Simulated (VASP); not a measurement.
# The cost of calculations on ZnSn3

The system is a crystal of composition ZnSn3. A relaxation of cell and atoms at the r²SCAN level (8 atoms, 4×4×4 k mesh) took 43 min in VASP, with 1 MPI rank on an Intel Xeon.

Starting cell: 8 atoms, space group P6_3/mmc, edges of 6.571, 6.571 and 5.457 Å, angles of 90°, 90° and 120°, 25.51 Å³ per atom. Relaxations of cell and atoms, run with VASP 6.6.1. Settings: a 4×4×4 k mesh; no spin polarisation.
- PBEsol (plane waves to 500 eV with PAW (Sn_d, Zn)): 22 min with 1 MPI rank on an Intel Xeon Platinum 8481C (Sapphire Rapids); relaxed volume 23.80 Å³/atom, no gap
- r²SCAN (plane waves to 550 eV with PAW (Sn_d, Zn)): 43 min with 1 MPI rank on an Intel Xeon; relaxed volume 24.41 Å³/atom, no gap

No cost ratio is given, since the runs differ in hardware and settings. The time of r²SCAN includes a first relaxation with PBE, which took 15 min. A busy host probably lengthened the run of PBEsol.

Each step of the r²SCAN run was launched with `mpirun -np 1 vasp_std > vasp.out`.

Times are wall-clock times, each measured once on a shared host, where other jobs can slow it. The results hold for the settings shown, and need not be converged.
